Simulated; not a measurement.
# Timings for C2H7F: PBE, CCSD(T) and more

C2H7F (SMILES C.CF) has 10 atoms, and is taken here as neutral and with spin multiplicity 1. A run at the CCSD(T)/def2-TZVPPD level (233 basis functions) needed 19 s, on 4 threads of an Intel Xeon 6975P-C (Granite Rapids).

Neighbour distances: C–F 1.38 Å, C–H 1.09 Å. No bond of normal length joins CH4 and CH3F, which come within 2.62 Å. Single points, computed with an electronic-structure code. Each one ran with 4 threads of an Intel Xeon 6975P-C (Granite Rapids).

| Method | Basis | Energy (hartree) | Correlation energy (hartree) | Wall time | Notes |
| --- | --- | --- | --- | --- | --- |
| PBE-D4 | def2-TZVPPD (233 functions) | −180.11739 | – | 0.90 s |  |
| revPBE-D4 | def2-TZVPPD (233 functions) | −180.28706 | – | 1.0 s |  |
| B97M-V | def2-TZVPPD (233 functions) | −180.29671 | – | 2.5 s |  |
| r²SCAN-D4 | def2-TZVPPD (233 functions) | −180.23617 | – | 1.4 s |  |
| HF | STO-3G (22 functions) | −176.89502 | – | 0.05 s |  |
| B3LYP-D4 | def2-TZVPPD (233 functions) | −180.35320 | – | 1.0 s |  |
| HSE06-D4 | def2-TZVPPD (233 functions) | −180.12490 | – | 1.2 s |  |
| ωB97M-V | def2-TZVPPD (233 functions) | −180.24347 | – | 2.5 s |  |
| B2PLYP | def2-TZVPPD (233 functions) | −180.19986 | – | 2.4 s | 3 frozen orbitals |
| MP2 | def2-QZVPPD (423 functions) | −180.00567 | −0.68051 | 7.0 s | 3 frozen orbitals |
| CCSD(T) | def2-TZVPPD (233 functions) | −180.00904 | −0.69198 | 19 s | 3 frozen orbitals |

With matching settings and hardware, ωB97M-V/def2-TZVPPD took about 2.5 times as long as revPBE-D4/def2-TZVPPD, B2PLYP/def2-TZVPPD about 2.4 times and CCSD(T)/def2-TZVPPD about 19 times. No ratio to revPBE-D4/def2-TZVPPD is drawn for MP2/def2-QZVPPD, since the runs differ in settings.

The CCSD(T)/def2-TZVPPD run was launched with `dft run in.yaml --threads 4 --pin off --events-out ev --progress --plain --max-ram 9574MiB`.

Each time is the wall time of a single run on a host shared with other jobs, which makes it rough. The times of the program are those of a development build of December 2026. Unless noted, its times include a search for a lower state from other starts. The results hold for the settings shown, and need not be converged.
